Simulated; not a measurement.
# How long does CCSD(T) take for BSiNH4S?

BSiNH4S (SMILES SB1N[SiH2]1) has 8 atoms, and is taken here as neutral and with spin multiplicity 1. A run at the CCSD(T)/def2-TZVPP level (202 basis functions) took 33 s, on 2 threads of an Intel Xeon Platinum 8488C (Sapphire Rapids). Every run below took under a minute.

Neighbour distances include: B–S 1.78 Å, Si–N 1.75 Å, B–Si 1.92 Å, B–N 1.39 Å. Single points, run with an electronic-structure code. Hardware for each run: 2 threads of an Intel Xeon Platinum 8488C (Sapphire Rapids).

| Method | Basis | Energy (hartree) | Correlation energy (hartree) | HOMO–LUMO gap (eV) | Dipole (D) | Wall time | Notes |
| --- | --- | --- | --- | --- | --- | --- | --- |
| BLYP-D4 | def2-TZVPP (202 functions) | −769.75687 | – | 4.95 | – | 1.7 s |  |
| revPBE-D4 | def2-TZVPP (202 functions) | −769.64282 | – | 5.01 | – | 1.8 s |  |
| B97M-V | def2-TZVPP (202 functions) | −769.60908 | – | 5.42 | – | 6.0 s |  |
| r²SCAN-D4 | def2-TZVPP (202 functions) | −769.68032 | – | 5.52 | 2.01 | 3.2 s | also forces |
| CAM-B3LYP-D4 | def2-TZVPP (202 functions) | −769.75718 | – | 9.17 | – | 3.0 s |  |
| HSE06-D4 | def2-TZVPP (202 functions) | −769.40576 | – | 6.14 | – | 2.7 s |  |
| PBE0-D4 | def2-TZVPP (202 functions) | −769.42470 | – | 6.91 | – | 2.4 s |  |
| B2PLYP | def2-TZVPP (202 functions) | −769.46141 | – | – | – | 4.3 s | 12 frozen orbitals |
| MP2 | def2-QZVPP (374 functions) | −768.67886 | −0.64439 | – | – | 13 s | 12 frozen orbitals |
| RPA@PBE | def2-TZVPP (202 functions) | −768.98322 | −1.02226 | – | – | 3.4 s | 12 frozen orbitals |
| CCSD(T) | def2-TZVPP (202 functions) | −768.68108 | −0.67045 | – | – | 33 s | 12 frozen orbitals |

With matching settings and hardware, B2PLYP/def2-TZVPP took about 2.5 times as long as BLYP-D4/def2-TZVPP, RPA@PBE/def2-TZVPP about 2.0 times and CCSD(T)/def2-TZVPP about 19 times. No ratio to BLYP-D4/def2-TZVPP is drawn for r²SCAN-D4/def2-TZVPP or MP2/def2-QZVPP, since the runs differ in settings.

The CCSD(T)/def2-TZVPP run was launched with `dft run in.yaml --threads 2 --pin off --events-out ev --progress --plain --max-ram 4352MiB`.

Each time is the wall time of a single run on a host shared with other jobs, which makes it rough. The times of the program are those of a development build of December 2026. Unless noted, its times include a search for a lower state from other starts. Results belong to these settings; their convergence is not shown here.
